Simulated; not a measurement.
# The cost of calculations on Ge4Si

The system is a crystal of composition Ge4Si. A relaxation of cell and atoms at the r²SCAN level (20 atoms, 8×8×2 shifted k mesh) took 84 s, on 8 threads of an Intel Xeon Platinum 8488C (Sapphire Rapids). Every run below took under five minutes.

Starting cell: 20 atoms, space group Pmma, edges of 3.968, 3.968 and 28.058 Å, angles of 90°, 22.09 Å³ per atom. Relaxations of cell and atoms, run with an electronic-structure code. Settings: an 8×8×2 shifted k mesh; no spin polarisation. Each one ran with 8 threads of an Intel Xeon Platinum 8488C (Sapphire Rapids).
- LDA (plane waves to 420 eV with PAW): 36 s; relaxed volume 21.64 Å³/atom, gap 0.58 eV
- PBEsol (plane waves to 420 eV with PAW): 37 s; relaxed volume 22.21 Å³/atom, gap 0.61 eV
- r²SCAN (plane waves to 500 eV with PAW): 84 s; relaxed volume 22.24 Å³/atom, gap 0.92 eV

No ratio to LDA is drawn for r²SCAN, since the runs differ in settings.

The r²SCAN run was launched with `dft run input.yaml --threads 8 --pin off --max-ram 12288MiB --backend cpu --events-out ev --progress --plain --runs-dir out`.

Times are wall-clock times, each measured once on a host shared with other jobs, which makes it rough. The program was a development build of December 2026, and later builds may differ in speed. Gaps are read on the k mesh, which can miss the band edges. The results hold for the settings shown, and need not be converged.
